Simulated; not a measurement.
# SiNHCl2: results and run times by method

SiNHCl2 has 5 atoms, and is taken here as neutral and with spin multiplicity 1. A run at the CCSD(T)/def2-TZVPP level (171 basis functions) took 10 s, on 8 threads of an Arm Neoverse V1. Every run below took under a minute.

Neighbour distances: Si–Cl 2.01 to 2.02 Å, Si–N 1.58 Å, N–H 1.01 Å. The geometry need not be a minimum. Single points, computed with an electronic-structure code. Each run used 8 threads of an Arm Neoverse V1.

| Method | Basis | Energy (hartree) | Correlation energy (hartree) | HOMO–LUMO gap (eV) | Wall time | Notes |
| --- | --- | --- | --- | --- | --- | --- |
| LDA | def2-TZVPP (171 functions) | −1260.81977 | – | – | 0.45 s |  |
| PBE-D4 | def2-TZVPP (171 functions) | −1264.80624 | – | – | 0.65 s |  |
| B97M-V | def2-TZVPP (171 functions) | −1265.06400 | – | – | 2.5 s |  |
| r²SCAN-D4 | def2-TZVPP (171 functions) | −1265.27209 | – | – | 1.6 s |  |
| B3LYP-D4 | def2-TZVPP (171 functions) | −1265.43914 | – | – | 0.90 s |  |
| PBE0-D4 | def2-TZVPP (171 functions) | −1264.90076 | – | 6.54 | 0.95 s |  |
| ωB97M-V | def2-TZVPP (171 functions) | −1265.30701 | – | – | 2.6 s |  |
| B2PLYP | def2-TZVPP (171 functions) | −1264.96656 | – | – | 1.5 s | 16 frozen orbitals |
| MP2 | def2-QZVPP (297 functions) | −1263.88769 | −0.75834 | – | 3.3 s | 16 frozen orbitals |
| RPA@PBE | def2-TZVPP (171 functions) | −1264.15809 | −1.11891 | – | 1.4 s | 16 frozen orbitals |
| CCSD(T) | def2-TZVPP (171 functions) | −1263.85543 | −0.76353 | – | 10 s | 16 frozen orbitals |

At the same numerical settings on the same kind of machine, B2PLYP/def2-TZVPP took about 0.61 times as long as B97M-V/def2-TZVPP, RPA@PBE/def2-TZVPP about 0.55 times and CCSD(T)/def2-TZVPP about 4.1 times. A ratio under one can come from fewer iterations or a quieter host. No ratio to B97M-V/def2-TZVPP is drawn for B3LYP-D4/def2-TZVPP, PBE0-D4/def2-TZVPP or MP2/def2-QZVPP, because of different settings or a very short run.

The CCSD(T)/def2-TZVPP run was launched with `dft run in.yaml --threads 8 --pin off --events-out ev --progress --plain --max-ram 19148MiB`.

Each time is the wall time of a single run on a shared host, where other jobs can slow it. The times of the program are those of a development build of December 2026. Unless noted, its times include a search for a lower state from other starts. The results hold for the settings shown, and need not be converged.
